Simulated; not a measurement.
The cost of calculations on Sn4H8

Sn4H8 has 12 atoms, and is taken here as neutral and with spin multiplicity 1. A run at the CCSD(T)/def2-SVP level (144 basis functions) took 70 s, on 4 threads of an Arm Neoverse V1, building on an earlier run. Every run below took under five minutes.

Neighbour distances: Sn–Sn 2.83 to 2.93 Å, Sn–H 1.74 to 2.00 Å. Single points, computed with an electronic-structure code. Settings: no search from other starts.

Method     Basis                      Energy (hartree)  Correlation energy (hartree)  HOMO–LUMO gap (eV)  Wall time  Hardware                    Notes
PBE-D4     def2-TZVP (248 functions)  −861.99212        –                             2.46                3.9 s      4 threads, Arm Neoverse V1  core potential; started from an earlier run
r²SCAN-D4  def2-TZVP (248 functions)  −862.32679        –                             2.77                8.0 s      4 threads, Arm Neoverse V1  core potential; started from an earlier run
HF         STO-3G (116 functions)     −23857.89134      –                             9.44                2.8 s      4 threads, Arm Neoverse V1
LC-ωPBE    def2-TZVP (248 functions)  −862.13094        –                             7.92                5.5 s      4 threads, Arm Neoverse V1  core potential; started from an earlier run
PBE0-D4    def2-TZVP (248 functions)  −862.03409        –                             3.92                6.5 s      4 threads, Arm Neoverse V2  core potential; started from an earlier run
ωB97M-V    def2-TZVP (248 functions)  −861.77740        –                             7.36                22 s       4 threads, Arm Neoverse V1  core potential; started from an earlier run
MP2        def2-TZVP (248 functions)  −859.33589        −1.29701                      –                   8.5 s      4 threads, Arm Neoverse V1  16 frozen orbitals; core potential; started from an earlier run
RPA@PBE    def2-TZVP (248 functions)  −859.85271        −1.90061                      –                   15 s       4 threads, Arm Neoverse V1  16 frozen orbitals; core potential; started from an earlier run
CCSD(T)    def2-SVP (144 functions)   −858.55277        −0.54634                      –                   70 s       4 threads, Arm Neoverse V1  16 frozen orbitals; core potential; started from an earlier run

No ratio to PBE-D4/def2-TZVP is drawn for the higher levels, because of different hardware or settings or a start from an earlier run.

The CCSD(T)/def2-SVP run was launched with:
    dft run in.yaml --threads 4 --pin off --events-out ev --progress --plain --max-ram 4787MiB

Each time is the wall time of a single run on a host shared with other jobs, which makes it rough. The times of the program are those of a development build of December 2026. The results hold for the settings shown, and need not be converged.
